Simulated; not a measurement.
# The cost of calculations on Hf3TiO8

The system is a periodic cell of composition Hf3TiO8. A run at the HSE06 level (12 atoms, 4×4×4 k mesh) took 1.9 min, on one NVIDIA H100 GPU and 2 threads of an AMD EPYC 7R13 (Zen 3). Every run below took under five minutes.

Cell: 12 atoms, space group P1, edges of 5.062, 5.064 and 5.317 Å, angles of 81.8°, 89° and 91.7°, 11.24 Å³ per atom. Single points with forces, stress and bands on a path, run with an electronic-structure code. Settings: no spin polarisation. Hardware for each run: one NVIDIA H100 GPU and 2 threads of an AMD EPYC 7R13 (Zen 3).
- PBE (plane waves to 420 eV with PAW; 6×6×6 mesh): 16 s; gap 3.16 eV, pressure 5.5 GPa, largest force 0.094 eV/Å
- r²SCAN (plane waves to 500 eV with PAW; 6×6×6 mesh; also fields on a grid): 16 s; gap 3.55 eV, pressure 0.0 GPa, largest force 0.002 eV/Å
- HSE06 (plane waves to 420 eV with PAW; 4×4×4 mesh; also fields on a grid): 1.9 min; gap 4.82 eV, pressure −0.6 GPa, largest force 0.287 eV/Å
- PBE0 (plane waves to 420 eV with PAW; 4×4×4 mesh): 1.7 min; gap 5.58 eV, pressure −0.6 GPa, largest force 0.303 eV/Å

No ratio to PBE is drawn for r²SCAN, HSE06 or PBE0, since the runs differ in settings.

Starting cell: 12 atoms, space group P1, edges of 5.105, 5.107 and 5.367 Å, angles of 81.7°, 88.8° and 91.7°, 11.53 Å³ per atom. Relaxation of cell and atoms, computed with an electronic-structure code. Settings: plane waves to 500 eV with PAW; a 4×4×4 k mesh; no spin polarisation. r²SCAN took 35 s on one NVIDIA H100 GPU and 2 threads of an AMD EPYC 7R13 (Zen 3). Result: relaxed volume 11.24 Å³/atom, gap 3.55 eV.

Times are wall-clock times, each measured once on a host shared with other jobs, which makes it rough. Other jobs may have used the GPU too. The times of the program are those of a development build of December 2026. Gaps are read on the k mesh, which can miss the band edges. Results belong to these settings; their convergence is not shown here.
